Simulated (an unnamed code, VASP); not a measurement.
# InAl7As8: results and run times by method

The system is a periodic cell of composition InAl7As8. A run at the r²SCAN level (64 atoms, 1×1×1 shifted k mesh) finished in 9.4 s in the unnamed code, on one NVIDIA H100 GPU and 4 threads of an AMD EPYC 7R13 (Zen 3).

Cell: 64 atoms, edges of 11.445 Å, angles of 90°, 23.42 Å³ per atom. Single point with forces, populations, fields on a grid and analysis of states, run with the unnamed code. Settings: plane waves to 500 eV with PAW; a 1×1×1 shifted k mesh; no spin polarisation; symmetry off. r²SCAN took 9.4 s on one NVIDIA H100 GPU and 4 threads of an AMD EPYC 7R13 (Zen 3). Result: gap 2.37 eV, largest force 0.053 eV/Å.

The cell is the same as above. Single point with forces and stress, run with VASP 6.6.1. Settings: plane waves to 520 eV with PAW (Al, As, In_d); a 1×1×1 shifted k mesh; no spin polarisation; symmetry off. PBEsol result: gap 1.89 eV, pressure 0.2 GPa, largest force 0.078 eV/Å.

The r²SCAN run was launched with `dft run in.yaml --threads 4 --pin off --max-ram 42750MiB --runs-dir r --events-out ev --progress --plain --backend cuda --devices 0, --max-vram 37GiB`.

Each time is the wall time of a single run on a shared host, where other jobs can slow it. Other jobs may have used the GPU too. The unnamed code was a development build of December 2026, and later builds may differ in speed. Gaps are read on the k mesh, which can miss the band edges. The results hold for the settings shown, and need not be converged.
